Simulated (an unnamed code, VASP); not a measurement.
# How long does HSE06 take for YS?

The system is a crystal of composition YS. A run at the HSE06 level (2 atoms, 6×6×6 k mesh) took 17 s in the unnamed code, on 4 threads of an Intel Xeon Platinum 8488C (Sapphire Rapids).

Cell: 2 atoms, space group Fm-3m, edges of 3.880 Å, angles of 60°, 20.65 Å³ per atom. Single points with forces, run with the unnamed code. Settings: a 6×6×6 k mesh; no spin polarisation.

| Method | Basis | Gap (eV) | Pressure (GPa) | Wall time | Hardware | Notes |
| --- | --- | --- | --- | --- | --- | --- |
| PBE | PAW, 420 eV | none | 2.2 | 0.82 s | 1 thread, Arm Neoverse V1 | also stress |
| r²SCAN | PAW, 500 eV | none | 2.1 | 2.1 s | 1 thread, AMD EPYC 7R13 (Zen 3) | also stress |
| HSE06 | PAW, 600 eV | none | – | 17 s | 4 threads, Intel Xeon Platinum 8488C (Sapphire Rapids) |  |
| PBE0-D4 | PAW, 420 eV | none | −2.1 | 9.9 s | 4 threads, Arm Neoverse V1 | also stress, DOS and populations |

No ratio to PBE is drawn for r²SCAN, HSE06 or PBE0-D4, since the runs differ in hardware and settings.

The starting cell is the same as above. Relaxations of cell and atoms, computed with VASP 6.6.1. Settings: no spin polarisation. Each run used 1 MPI rank on an Intel Xeon.

| Method | Basis | k mesh | Relaxed volume (Å³/atom) | Gap (eV) |
| --- | --- | --- | --- | --- |
| PBEsol | PAW (S, Y_sv), 500 eV | 18×18×18 | 20.33 | none |
| r²SCAN | PAW (S, Y_sv), 550 eV | 14×14×14 | 21.08 | none |

The HSE06 run was launched with `dft run input.yaml --threads 4 --pin off --max-ram 12288MiB --backend cpu --events-out ev --progress --plain --runs-dir out`.

Times are wall-clock times, each measured once on a host shared with other jobs, which makes it rough. The unnamed code was a development build of December 2026, and later builds may differ in speed. Results belong to these settings; their convergence is not shown here.
